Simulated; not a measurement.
# The cost of calculations on LiNi2Sn

The system is a crystal of composition LiNi2Sn. A relaxation of cell and atoms at the r²SCAN level (4 atoms, 14×14×14 k mesh) needed 93 s, on 1 thread of an Arm Neoverse V2. Every run below took under five minutes.

Starting cell: 4 atoms, space group Fm-3m, edges of 4.243 Å, angles of 60°, 13.51 Å³ per atom. Relaxations of cell and atoms, run with an electronic-structure code. Settings: a 14×14×14 k mesh; no spin polarisation.

| Method | Basis | Relaxed volume (Å³/atom) | Gap (eV) | Wall time | Hardware |
| --- | --- | --- | --- | --- | --- |
| PBE | PAW, 420 eV | 13.56 | none | 31 s | 1 thread, Arm Neoverse V1 |
| r²SCAN | PAW, 500 eV | 13.12 | none | 93 s | 1 thread, Arm Neoverse V2 |

No ratio is drawn from the two times, since the runs differ in hardware and settings.

The r²SCAN run was launched with `dft run input.yaml --threads 1 --pin off --max-ram 2560MiB --backend cpu --events-out ev --progress --plain --runs-dir out`.

Each time is the wall time of a single run on a shared host, where other jobs can slow it. The program was a development build of December 2026, and later builds may differ in speed. Results belong to these settings; their convergence is not shown here.
